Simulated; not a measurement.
# C2H7NSeSi2 at 2 levels of theory: results, times and hardware

C2H7NSeSi2 (SMILES C[SiH](C#N)[Se][SiH3]) has 13 atoms, and is taken here as neutral and with spin multiplicity 3, which need not be its ground state. A run at the PBE0/def2-SVPD level (205 basis functions) finished in 27 s, on 4 threads of an Arm Neoverse V1.

Neighbour distances include: Si–Se 2.28 to 2.29 Å, Si–C 1.86 Å, C–N 1.16 Å, Si–H 1.49 Å. Single point, computed with an electronic-structure code. Settings: def2-SVPD (205 functions); unrestricted. PBE0 took 27 s on 4 threads of an Arm Neoverse V1. Result: energy −3114.32685 hartree.

Another geometry was used too. Neighbour distances include: Si–Se 2.29 to 2.30 Å, Si–C 1.87 to 1.90 Å, C–N 1.15 Å, Si–H 1.45 to 1.46 Å. Single point, run with an electronic-structure code. Settings: def2-SVP (145 functions); unrestricted; no search from other starts. r²SCAN-D4 took 5.4 s on 4 threads of an Arm Neoverse V1. Result: energy −3114.86954 hartree.

The PBE0/def2-SVPD run was launched with `dft run input.yaml --threads 4 --pin off --max-ram 7830MiB --events-out events.jsonl --progress --plain --runs-dir runs`.

Times are wall-clock times, each measured once on a shared host, where other jobs can slow it. The program was a development build of December 2026, and later builds may differ in speed. Unless noted, its times include a search for a lower state from other starts. Results belong to these settings; their convergence is not shown here.
